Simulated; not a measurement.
# What PBE and r²SCAN cost for CsCrN2H8O8

The system is a crystal of composition CsCrN2H8O8. A run at the r²SCAN level (20 atoms, 6×6×6 k mesh) needed 4.6 min, on 2 threads of an Intel Xeon at 2.5 GHz (Skylake/Cascade Lake). Every run below took under ten minutes.

Starting cell: 20 atoms, space group I-42m, edges of 6.440 Å, angles of 113.8°, 113.8° and 101.2°, 10.12 Å³ per atom. Relaxation of the atoms, run with an electronic-structure code. Further output: populations and field gradients. Settings: plane waves to 420 eV with PAW; a 6×6×6 k mesh; spin-polarised. PBE took 8.5 min on 2 threads of an Intel Xeon at 2.5 GHz (Skylake/Cascade Lake). Result: gap 1.71 eV, net moment 1.00 μB.

Cell: 20 atoms, space group I-42m, edges of 6.440 Å, angles of 113.8°, 113.8° and 101.2°, 10.12 Å³ per atom. Single point with forces, stress, populations, fields on a grid and field gradients, computed with an electronic-structure code. Settings: plane waves to 500 eV with PAW; a 6×6×6 k mesh; spin-polarised. r²SCAN took 4.6 min on 2 threads of an Intel Xeon at 2.5 GHz (Skylake/Cascade Lake). Result: gap 2.43 eV, pressure −1.6 GPa, largest force 0.414 eV/Å, net moment 1.00 μB.

The r²SCAN run was launched with `dft run input.yaml --threads 2 --pin off --max-ram 5120MiB --backend cpu --events-out ev --progress --plain --runs-dir out`.

Each time is the wall time of a single run on a shared host, where other jobs can slow it. The program was a development build of December 2026, and later builds may differ in speed. With spin, its times can include a search for a lower state. Gaps are read on the k mesh, which can miss the band edges. The results hold for the settings shown, and need not be converged.
